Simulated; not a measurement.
CAlNSe: results and run times by method

CAlNSe (SMILES N#[C][Al+][Se-]) has 4 atoms, and is taken here as neutral and with spin multiplicity 3, which need not be its ground state. A run at the PBE0/def2-TZVPD level (174 basis functions) needed 61 s, on 1 thread of an Arm Neoverse V1.

Neighbour distances: Al–Se 2.12 Å, Al–C 1.91 Å, C–N 1.17 Å. Single point, computed with an electronic-structure code. Settings: def2-TZVPD (174 functions); unrestricted. PBE0 took 61 s on 1 thread of an Arm Neoverse V1. Result: energy −2736.27965 hartree.

Another geometry was used too. Neighbour distances: Al–Se 2.18 Å, Al–C 1.99 Å, C–N 1.16 Å. Single point, computed with an electronic-structure code. Settings: def2-SVP (78 functions); unrestricted; no search from other starts. r²SCAN-D4 took 51 s on 1 thread of an Arm Neoverse V1. Result: energy −2736.22108 hartree.

The PBE0/def2-TZVPD run was launched with:
    dft run input.yaml --threads 1 --pin off --max-ram 2610MiB --events-out events.jsonl --progress --plain --runs-dir runs

Times are wall-clock times, each measured once on a shared host, where other jobs can slow it. The times of the program are those of a development build of December 2026. Unless noted, its times include a search for a lower state from other starts. Results belong to these settings; their convergence is not shown here.
